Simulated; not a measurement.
# What HF and r²SCAN cost for C3H5GaMg

C3H5GaMg has 10 atoms, and is taken here as neutral and with spin multiplicity 1. A run at the r²SCAN-D4/def2-SVP level (117 basis functions) took 5.1 s, on 2 threads of an Intel Xeon at 2.5 GHz (Skylake/Cascade Lake).

Neighbour distances: Mg–Ga 2.65 Å, Ga–C 2.13 Å, C–C 1.34 to 1.49 Å, C–H 1.09 to 1.12 Å. Single points, run with an electronic-structure code. Each run used 2 threads of an Intel Xeon at 2.5 GHz (Skylake/Cascade Lake).

| Method | Basis | Energy (hartree) | HOMO–LUMO gap (eV) | Wall time | Notes |
| --- | --- | --- | --- | --- | --- |
| r²SCAN-D4 | def2-SVP (117 functions) | −2241.68698 | 1.93 | 5.1 s | no search from other starts |
| HF | STO-3G (47 functions) | −2212.96976 | – | 4.2 s |  |

No ratio is drawn from the two times, since the runs differ in settings.

The r²SCAN-D4/def2-SVP run was launched with `dft run input.yaml --threads 2 --pin off --max-ram 4350MiB --events-out events.jsonl --progress --plain --runs-dir runs`.

Times are wall-clock times, each measured once on a shared host, where other jobs can slow it. The program was a development build of December 2026, and later builds may differ in speed. Unless noted, its times include a search for a lower state from other starts. The results hold for the settings shown, and need not be converged.
